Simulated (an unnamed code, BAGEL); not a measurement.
Timings for CH3B2Br: HF and CCSD(T)

CH3B2Br has 7 atoms, and is taken here with a charge of +1 and with spin multiplicity 2. A run at the CCSD(T)/def2-SVPD level (125 basis functions) finished in 6.9 min in the unnamed code, on 2 threads of an Arm Neoverse V1. Every run below took under ten minutes.

Neighbour distances include: C–Br 1.99 Å, B–C 1.28 to 1.50 Å, B–B 1.49 Å, C–H 1.23 Å. The geometry need not be a minimum. Single point, computed with the unnamed code. Settings: def2-SVPD (125 functions); unrestricted. CCSD(T) (12 frozen orbitals) took 6.9 min on 2 threads of an Arm Neoverse V1. Result: energy −2661.09168 hartree, correlation energy −0.58443 hartree.

Another geometry was used too. Neighbour distances include: C–Br 1.90 Å, B–C 1.44 to 1.60 Å, B–B 1.56 Å, C–H 1.15 Å. Single point, run with BAGEL 1.2.2. Settings: 6-31G* (80 functions); restricted open-shell; density fitting with qzvpp-jkfit. HF took 4.5 s on 1 thread of an Arm Neoverse V2. Result: energy −2660.62106 hartree.

The CCSD(T)/def2-SVPD run was launched with:
    dft run in.yaml --threads 2 --pin off --events-out ev --progress --plain --max-ram 4352MiB

Times are wall-clock times, each measured once on a shared host, where other jobs can slow it. The unnamed code was a development build of December 2026, and later builds may differ in speed. Unless noted, its times include a search for a lower state from other starts. The results hold for the settings shown, and need not be converged.
